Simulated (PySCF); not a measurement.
# C7H8O at 3 levels of theory: results, times and hardware

C7H8O (SMILES C=C1C=C1OC1CC1) has 16 atoms, and is taken here as neutral and with spin multiplicity 1. An NMR calculation at the PBE0/pcSseg-1 level (176 basis functions) needed 33 s in PySCF, on 1 thread of an Intel Xeon Platinum 8259CL (Cascade Lake). Every run below took under a minute.

Neighbour distances: C–O 1.32 to 1.41 Å, C–C 1.31 to 1.50 Å, C–H 1.06 to 1.09 Å. NMR calculations with field gradients, computed with PySCF 2.14.0 (with in-house routines). Settings: density fitting. Hardware for each run: 1 thread of an Intel Xeon Platinum 8259CL (Cascade Lake).

| Method | Basis | Mean C shielding (ppm) | Mean H shielding (ppm) | HOMO–LUMO gap (eV) | Wall time | Notes |
| --- | --- | --- | --- | --- | --- | --- |
| LDA | pcSseg-1 (176 functions) | 105.8 | 28.64 | 3.87 | 40 s | also a triplet excitation |
| PBE0 | pcSseg-1 (176 functions) | 112.3 | 29.12 | 6.01 | 33 s |  |
| mPW1PW91 | 6-31G (88 functions) | 130.6 | 30.24 | 6.19 | 16 s | continuum solvent, chloroform |

No ratio to LDA/pcSseg-1 is drawn for PBE0/pcSseg-1 or mPW1PW91/6-31G, since the runs differ in settings.

Times are wall-clock times, each measured once on a host shared with other jobs, which makes it rough. The results hold for the settings shown, and need not be converged.
